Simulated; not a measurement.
# What HF and r²SCAN cost for C2H3FSi2

C2H3FSi2 (SMILES C#C[SiH]=[SiH]F) has 8 atoms, and is taken here as neutral and with spin multiplicity 1. A run at the r²SCAN-D4/def2-SVP level (93 basis functions) took 2.8 s, on 1 thread of an Arm Neoverse V2.

Neighbour distances include: Si–Si 2.22 Å, Si–F 1.63 Å, Si–C 1.85 Å, C–C 1.20 Å. Single points, run with an electronic-structure code. Each one ran with 1 thread of an Arm Neoverse V2.

| Method | Basis | Energy (hartree) | Wall time | Notes |
| --- | --- | --- | --- | --- |
| r²SCAN-D4 | def2-SVP (93 functions) | −756.29926 | 2.8 s | no search from other starts |
| HF | STO-3G (36 functions) | −745.64409 | 0.20 s |  |

No cost ratio is given, since the runs differ in settings.

The r²SCAN-D4/def2-SVP run was launched with `dft run input.yaml --threads 1 --pin off --max-ram 2610MiB --events-out events.jsonl --progress --plain --runs-dir runs`.

Times are wall-clock times, each measured once on a shared host, where other jobs can slow it. The times of the program are those of a development build of December 2026. Unless noted, its times include a search for a lower state from other starts. The results hold for the settings shown, and need not be converged.
